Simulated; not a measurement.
# Timings for AlSiH3OClF: HF and r²SCAN

AlSiH3OClF (SMILES O[SiH+][AlH-]([F])[Cl]) has 8 atoms, and is taken here as neutral and with spin multiplicity 1. A run at the r²SCAN-D4/def2-SVP level (97 basis functions) took 6.3 s, on 1 thread of an AMD EPYC (Zen 3). Every run below took under ten seconds.

Neighbour distances include: Al–Cl 2.05 Å, Al–Si 2.50 Å, Al–F 1.66 Å, Si–O 1.61 Å. Single points, run with an electronic-structure code. Hardware for each run: 1 thread of an AMD EPYC (Zen 3).

| Method | Basis | Energy (hartree) | HOMO–LUMO gap (eV) | Wall time | Notes |
| --- | --- | --- | --- | --- | --- |
| r²SCAN-D4 | def2-SVP (97 functions) | −1168.51455 | 2.96 | 6.3 s | no search from other starts |
| HF | STO-3G (40 functions) | −1152.92566 | – | 0.76 s |  |

No cost ratio is given, since the runs differ in settings.

The r²SCAN-D4/def2-SVP run was launched with `dft run input.yaml --threads 1 --pin off --max-ram 2610MiB --events-out events.jsonl --progress --plain --runs-dir runs`.

Times are wall-clock times, each measured once on a shared host, where other jobs can slow it. The program was a development build of December 2026, and later builds may differ in speed. Unless noted, its times include a search for a lower state from other starts. Results belong to these settings; their convergence is not shown here.
